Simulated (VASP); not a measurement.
# The cost of calculations on TiCd

The system is a crystal of composition TiCd. A run at the HSE06 level (4 atoms, 4×4×1 k mesh) finished in 8.2 min in VASP, with 1 MPI rank on an Intel Xeon 6975P-C (Granite Rapids).

Starting cell: 4 atoms, space group P4/nmm, edges of 2.904, 2.904 and 8.954 Å, angles of 90°, 18.88 Å³ per atom. Relaxations of cell and atoms, run with VASP 6.6.1. Settings: no spin polarisation.

| Method | Basis | k mesh | Relaxed volume (Å³/atom) | Gap (eV) | Wall time | Hardware |
| --- | --- | --- | --- | --- | --- | --- |
| LDA | PAW (Cd, Ti_sv), 500 eV | 14×14×6 | 17.58 | none | 29 min | 1 MPI rank, Intel Xeon Platinum 8481C (Sapphire Rapids) |
| rSCAN | PAW (Cd, Ti_sv), 600 eV | 9×9×3 | 18.82 | none | 30 min | 1 MPI rank, Intel Xeon Platinum 8488C (Sapphire Rapids) |
| r²SCAN-D3(BJ) | PAW (Cd, Ti_sv), 600 eV | 9×9×3 | 18.41 | none | 28 min | 1 MPI rank, Intel Xeon Platinum 8488C (Sapphire Rapids) |

No ratio to LDA is drawn for rSCAN or r²SCAN-D3(BJ), since the runs differ in hardware and settings.

Another cell: 4 atoms, space group P4/nmm, edges of 2.935, 2.935 and 9.048 Å, angles of 90°, 19.48 Å³ per atom. Single point with forces, stress and fields on a grid, computed with VASP 6.6.1. Settings: plane waves to 400 eV with PAW (Cd, Ti_sv); a 4×4×1 k mesh; no spin polarisation. HSE06 took 8.2 min with 1 MPI rank on an Intel Xeon 6975P-C (Granite Rapids). Result: no gap, pressure −4.7 GPa, largest force 0.200 eV/Å.

The time of HSE06 includes a first step with PBE, which took 8.5 s. A busy host probably lengthened the run of HSE06.

Each step of the HSE06 run was launched with `mpirun -np 1 vasp_std > vasp.out`.

Each time is the wall time of a single run on a host shared with other jobs, which makes it rough. The 4×4×1 mesh is coarse, and a denser one would cost more. The results hold for the settings shown, and need not be converged.
